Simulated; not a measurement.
# How long does HSE06 take for AgGa15As16?

The system is a supercell of composition AgGa15As16 with a charge of −1 per cell. A run at the HSE06 level (32 atoms, 1×1×1 shifted k mesh) finished in 58 s, on one NVIDIA H100 GPU and 2 threads of an AMD EPYC 7R13 (Zen 3), building on an earlier run. Every run below took under ten minutes.

Cell: 32 atoms, edges of 9.812 Å, angles of 109.5°, 22.72 Å³ per atom. Single points with forces, computed with an electronic-structure code. Settings: a 1×1×1 shifted k mesh; spin-polarised; total moment held. Each one ran with one NVIDIA H100 GPU and 2 threads of an AMD EPYC 7R13 (Zen 3).

| Method | Basis | Gap (eV) | Largest force (eV/Å) | Net moment (μB) | Wall time | Notes |
| --- | --- | --- | --- | --- | --- | --- |
| LDA | PAW (an earlier set), 420 eV | 0.09 | 0.075 | 1.00 | 3.6 s |  |
| PBE | PAW (an earlier set), 550 eV | 0.12 | 0.011 | 1.00 | 2.9 s |  |
| r²SCAN | PAW (an earlier set), 500 eV | 0.18 | 0.118 | 1.00 | 3.8 s |  |
| HSE06 | PAW (an earlier set), 420 eV | – | 0.110 | – | 58 s | started from an earlier run; also populations, field gradients and analysis of states |

No ratio to PBE is drawn for r²SCAN or HSE06, since the runs differ in settings. At one k point in this cell, the results of HSE06 may be off.

Another structure of this composition, at the start: 32 atoms, edges of 9.814 Å, angles of 109.5°, 22.74 Å³ per atom. Relaxation of the atoms, computed with an electronic-structure code. Further output: populations and fields on a grid. Settings: plane waves to 500 eV with PAW; a 2×2×2 shifted k mesh; spin-polarised. r²SCAN took 5.8 min on 8 threads of an Intel Xeon Platinum 8488C (Sapphire Rapids). Result: no gap, net moment 0.50 μB.

The r²SCAN (relaxation) run was launched with `dft run input.yaml --threads 8 --pin off --max-ram 20480MiB --backend cpu --events-out ev --progress --plain --runs-dir out`.

Each time is the wall time of a single run on a host shared with other jobs, which makes it rough. Other jobs may have used the GPU too. The program was a development build of December 2026, and later builds may differ in speed. With spin, its times can include a search for a lower state. Gaps lie between the cell's highest filled and lowest empty level on the k mesh. The 1×1×1 mesh is coarse, and a denser one would cost more. Some runs may not have reached the lowest state. Results belong to these settings; their convergence is not shown here.
